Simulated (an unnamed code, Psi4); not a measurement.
# ZrH2O2Cl2: results and run times by method

ZrH2O2Cl2 (SMILES [OH][Zr]([OH])([Cl])[Cl]) has 7 atoms, and is taken here as neutral and with spin multiplicity 1. A run at the CCSD(T)/def2-TZVPP level (230 basis functions) finished in 3.4 min in the unnamed code, on 4 threads of an Arm Neoverse V2.

Neighbour distances: Zr–Cl 2.36 Å, Zr–O 1.89 Å, O–H 0.95 Å. Single points, run with the unnamed code. Settings: core potential. Each run used 4 threads of an Arm Neoverse V2.

| Method | Basis | Energy (hartree) | Correlation energy (hartree) | HOMO–LUMO gap (eV) | Dipole (D) | Wall time | Notes |
| --- | --- | --- | --- | --- | --- | --- | --- |
| LDA | def2-TZVPP (230 functions) | −1115.36037 | – | 5.41 | – | 1.8 s |  |
| BLYP-D4 | def2-TZVPP (230 functions) | −1119.47681 | – | 5.43 | – | 2.4 s |  |
| B97M-V | def2-TZVPP (230 functions) | −1119.24429 | – | 6.13 | – | 9.5 s |  |
| r²SCAN-D4 | def2-TZVPP (230 functions) | −1119.41292 | – | 6.01 | 3.98 | 6.0 s | also forces |
| BHLYP-D4 | def2-TZVPP (230 functions) | −1119.35918 | – | 9.93 | – | 3.8 s |  |
| HSE06-D4 | def2-TZVPP (230 functions) | −1119.02071 | – | 6.92 | – | 3.6 s |  |
| PBE0-D4 | def2-TZVPP (230 functions) | −1119.04412 | – | 7.70 | – | 3.8 s |  |
| B2PLYP | def2-TZVPP (230 functions) | −1119.08073 | – | – | – | 6.0 s | 12 frozen orbitals |
| MP2 | def2-QZVPP (395 functions) | −1118.21114 | −1.33676 | – | – | 14 s | 12 frozen orbitals |
| RPA@PBE | def2-TZVPP (230 functions) | −1118.60904 | −1.85238 | – | – | 5.5 s | 12 frozen orbitals |
| CCSD(T) | def2-TZVPP (230 functions) | −1118.12073 | −1.28338 | – | – | 3.4 min | 12 frozen orbitals |

At the same numerical settings on the same kind of machine, B2PLYP/def2-TZVPP took about 3.4 times as long as LDA/def2-TZVPP, RPA@PBE/def2-TZVPP about 3.1 times and CCSD(T)/def2-TZVPP about 110 times. No ratio to LDA/def2-TZVPP is drawn for r²SCAN-D4/def2-TZVPP or MP2/def2-QZVPP, since the runs differ in settings.

Neighbour distances: Zr–Cl 2.36 Å, Zr–O 1.89 Å, O–H 0.95 Å. Single points, computed with Psi4 1.11. Settings: density fitting; core potential. Each run used 2 threads of an Intel Xeon Platinum 8259CL (Cascade Lake).

| Method | Basis | Energy (hartree) | Correlation energy (hartree) | HOMO–LUMO gap (eV) | Dipole (D) | Notes |
| --- | --- | --- | --- | --- | --- | --- |
| PBE-D4 | def2-TZVPP (230 functions) | −1119.00245 | – | 5.48 | 3.81 |  |
| r²SCAN-D4 | def2-TZVPP (230 functions) | −1119.41283 | – | 6.01 | 3.89 |  |
| B3LYP-D4 | def2-TZVPP (230 functions) | −1119.57415 | – | 7.20 | 3.83 |  |
| MP2 | def2-QZVPP (395 functions) | −1118.21079 | −1.33653 | – | – | 12 frozen orbitals; density fitting for correlation |

No ratio to PBE-D4/def2-TZVPP is drawn for r²SCAN-D4/def2-TZVPP, B3LYP-D4/def2-TZVPP or MP2/def2-QZVPP, since the runs differ in settings.

The CCSD(T)/def2-TZVPP run was launched with `dft run in.yaml --threads 4 --pin off --events-out ev --progress --plain --max-ram 10444MiB`.

Times are wall-clock times, each measured once on a host shared with other jobs, which makes it rough. The times of the unnamed code are those of a development build of December 2026. Unless noted, its times include a search for a lower state from other starts. The results hold for the settings shown, and need not be converged.
